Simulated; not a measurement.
# CHPSi at 3 levels of theory: results, times and hardware

CHPSi (SMILES [SiH]C#P) has 4 atoms, and is taken here as neutral and with spin multiplicity 1. A run at the CCSD(T)/def2-TZVPP level (129 basis functions) needed 24 s, on 1 thread of an AMD EPYC (Zen 3). Every run below took under a minute.

Neighbour distances: C–P 1.57 Å, Si–C 1.84 Å, Si–H 1.53 Å. Single points, run with an electronic-structure code. Each one ran with 1 thread of an AMD EPYC (Zen 3).

| Method | Basis | Energy (hartree) | Correlation energy (hartree) | HOMO–LUMO gap (eV) | Dipole (D) | Wall time | Notes |
| --- | --- | --- | --- | --- | --- | --- | --- |
| PBE0 | def2-TZVPD (132 functions) | −669.17224 | – | 3.19 | 0.36 | 8.1 s | also forces |
| CCSD(T) | def2-TZVPP (129 functions) | −668.49000 | −0.44209 | – | – | 24 s | 11 frozen orbitals |

No ratio is drawn from the two times, since the runs differ in settings.

Another geometry was used too. Neighbour distances: C–P 1.58 Å, Si–C 1.82 Å, Si–H 1.48 Å. Single point, computed with an electronic-structure code. Settings: def2-SVP (55 functions); no search from other starts. r²SCAN-D4 took 2.5 s on 1 thread of an AMD EPYC (Zen 3). Result: energy −669.13633 hartree.

The CCSD(T)/def2-TZVPP run was launched with `dft run input.yaml --threads 1 --pin off --max-ram 2610MiB --events-out events.jsonl --progress --plain --runs-dir runs`.

Times are wall-clock times, each measured once on a shared host, where other jobs can slow it. The program was a development build of December 2026, and later builds may differ in speed. Unless noted, its times include a search for a lower state from other starts. The results hold for the settings shown, and need not be converged.
